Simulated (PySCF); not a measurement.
# C6H7NOS at 2 levels of theory: results, times and hardware

C6H7NOS (SMILES CS(=O)c1cccnc1) has 16 atoms, and is taken here as neutral and with spin multiplicity 1. An NMR calculation at the PBE0/pcSseg-1 level (195 basis functions) took 52 s in PySCF, on 1 thread of an Arm Neoverse N1. Every run below took under a minute.

Neighbour distances include: S–O 1.46 Å, C–S 1.83 to 1.85 Å, C–N 1.32 Å, C–C 1.38 to 1.39 Å. NMR calculations with field gradients, computed with PySCF 2.14.0 (with in-house routines). Settings: density fitting.

| Method | Basis | Mean C shielding (ppm) | Mean H shielding (ppm) | HOMO–LUMO gap (eV) | Wall time | Hardware |
| --- | --- | --- | --- | --- | --- | --- |
| PBE0 | pcSseg-1 (195 functions) | 56.6 | 25.84 | 5.83 | 52 s | 1 thread, Arm Neoverse N1 |
| ωB97X | 6-31G (99 functions) | 81.5 | 27.18 | 10.15 | 18 s | 1 thread, Arm Neoverse V1 |

No ratio is drawn from the two times, since the runs differ in hardware and settings.

Times are wall-clock times, each measured once on a host shared with other jobs, which makes it rough. The results hold for the settings shown, and need not be converged.
